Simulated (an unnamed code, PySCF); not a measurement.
# What CCSD(T) cost for C6H9

C6H9 (SMILES CC1=CCC[CH+]1) has 15 atoms, and is taken here with a charge of +1 and with spin multiplicity 1. A run at the CCSD(T)/def2-SVP level (129 basis functions) finished in 29 s in the unnamed code, on 2 threads of an Intel Xeon at 2.7 GHz.

Neighbour distances: C–C 1.39 to 1.52 Å, C–H 1.08 to 1.10 Å. TDDFT calculations with polarisability, computed with PySCF 2.14.0 (with in-house routines). Settings: def2-SVPD (192 functions); density fitting. Each run used 1 thread of an AMD EPYC 9R14 (Zen 4).
- KT3 (6 singlets and 2 triplets; Tamm–Dancoff): lowest singlet excitation 4.57 eV, HOMO–LUMO gap 3.18 eV
- PBE0 (6 singlets and 2 triplets): lowest singlet excitation 4.59 eV, HOMO–LUMO gap 5.03 eV

Another geometry was used too. Neighbour distances: C–C 1.40 to 1.52 Å, C–H 1.10 to 1.11 Å. Single points, run with the unnamed code. Hardware for each run: 2 threads of an Intel Xeon at 2.7 GHz.
- MP2 (def2-TZVPP, 312 functions; 6 frozen orbitals): 17 s; energy −233.21898 hartree, correlation energy −0.95493 hartree
- CCSD(T) (def2-SVP, 129 functions; 6 frozen orbitals): 29 s; energy −232.89293 hartree, correlation energy −0.88295 hartree

No cost ratio is given, since the runs differ in settings.

Neighbour distances: C–C 1.39 to 1.52 Å, C–H 1.08 to 1.10 Å. Single point, computed with the unnamed code. Settings: def2-SVP (129 functions); no search from other starts. r²SCAN-D4 took 2.6 s on 2 threads of an Intel Xeon at 2.7 GHz. Result: energy −233.44263 hartree.

The CCSD(T)/def2-SVP run was launched with `dft run input.yaml --threads 2 --pin off --max-ram 4350MiB --events-out events.jsonl --progress --plain --runs-dir runs`.

Each time is the wall time of a single run on a shared host, where other jobs can slow it. The times of the unnamed code are those of a development build of December 2026. Unless noted, its times include a search for a lower state from other starts. Results belong to these settings; their convergence is not shown here.
